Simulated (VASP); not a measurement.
# PdTl2: results and run times by method

The system is a crystal of composition PdTl2. A run at the r²SCAN level (3 atoms, 7×7×7 k mesh) needed 2.6 min in VASP, with 1 MPI rank on an AMD EPYC 7R13 (Zen 3). Every run below took under five minutes.

Cell: 3 atoms, space group Fm-3m, edges of 4.659 Å, angles of 60°, 23.83 Å³ per atom. Single point with fields on a grid, computed with VASP 6.6.1. Settings: plane waves to 550 eV with PAW (Pd, Tl_d); a 7×7×7 k mesh; no spin polarisation. r²SCAN took 2.6 min with 1 MPI rank on an AMD EPYC 7R13 (Zen 3). Result: no gap, pressure 2.4 GPa.

The time of r²SCAN includes a first step with PBE, which took 36 s. A busy host probably lengthened the run of r²SCAN.

Another cell: 3 atoms, space group Fm-3m, edges of 4.517 Å, angles of 60°, 21.72 Å³ per atom. Single point, run with VASP 6.6.1. Settings: plane waves to 520 eV with PAW (Pd, Tl_d); a 12×12×12 k mesh; no spin polarisation. PBE took 2.9 min with 1 MPI rank on an Intel Xeon Platinum 8259CL (Cascade Lake). Result: no gap, pressure 13.2 GPa.

Each step of the r²SCAN run was launched with `mpirun -np 1 vasp_std > vasp.out`.

Times are wall-clock times, each measured once on a host shared with other jobs, which makes it rough. Results belong to these settings; their convergence is not shown here.
